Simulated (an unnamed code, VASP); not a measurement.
# Zr6: results and run times by method

The system is a slab of composition Zr6. A run at the r²SCAN level (6 atoms, 12×12×1 k mesh) took 22 min in VASP, with 1 MPI rank on an Intel Xeon.

Starting cell: 6 atoms, edges of 3.234, 3.234 and 28.915 Å, angles of 90°, 90° and 60°. Relaxation of the atoms, run with the unnamed code. Settings: plane waves to 420 eV with PAW; a 12×12×1 k mesh; no spin polarisation; PBE. Result: no gap.

A busy host probably lengthened the run of PBE.

Another structure of this composition: 6 atoms, edges of 3.244, 3.244 and 28.886 Å, angles of 90°, 90° and 60°. Single point with forces and stress, run with VASP 6.6.1. Settings: plane waves to 440 eV with PAW (Zr_sv); a 12×12×1 k mesh; no spin polarisation. r²SCAN took 22 min with 1 MPI rank on an Intel Xeon. Result: no gap, largest force 0.605 eV/Å.

The forces show that the atoms are well away from equilibrium. The time of r²SCAN includes a first step with PBE, which took 5.5 min.

Each step of the r²SCAN run was launched with `mpirun -np 1 vasp_std > vasp.out`.

Each time is the wall time of a single run on a shared host, where other jobs can slow it. The unnamed code was a development build of December 2026. The results hold for the settings shown, and need not be converged.
